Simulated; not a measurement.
# What PBE and r²SCAN cost for WMo2Ge6

The system is a crystal of composition WMo2Ge6. A run at the r²SCAN level (9 atoms, 10×10×10 k mesh) finished in 11 min, on 1 thread of an Intel Xeon at 2.7 GHz.

Cell: 9 atoms, space group Fmmm, edges of 8.206, 7.466 and 4.769 Å, angles of 81°, 64° and 35°, 15.40 Å³ per atom. Single points with forces, stress, bands on a path, DOS, Bader charges, populations and fields on a grid, run with an electronic-structure code. Settings: a 10×10×10 k mesh; no spin polarisation. Hardware for each run: 1 thread of an Intel Xeon at 2.7 GHz.

| Method | Basis | Gap (eV) | Pressure (GPa) | Largest force (eV/Å) | Wall time |
| --- | --- | --- | --- | --- | --- |
| PBE | PAW, 420 eV | none | 0.0 | 0.003 | 7.3 min |
| r²SCAN | PAW, 500 eV | none | −4.1 | 0.118 | 11 min |

No cost ratio is given, since the runs differ in settings.

The r²SCAN run was launched with `dft run input.yaml --threads 1 --pin off --max-ram 2560MiB --backend cpu --events-out ev --progress --plain --runs-dir out`.

Each time is the wall time of a single run on a shared host, where other jobs can slow it. The times of the program are those of a development build of December 2026. The results hold for the settings shown, and need not be converged.
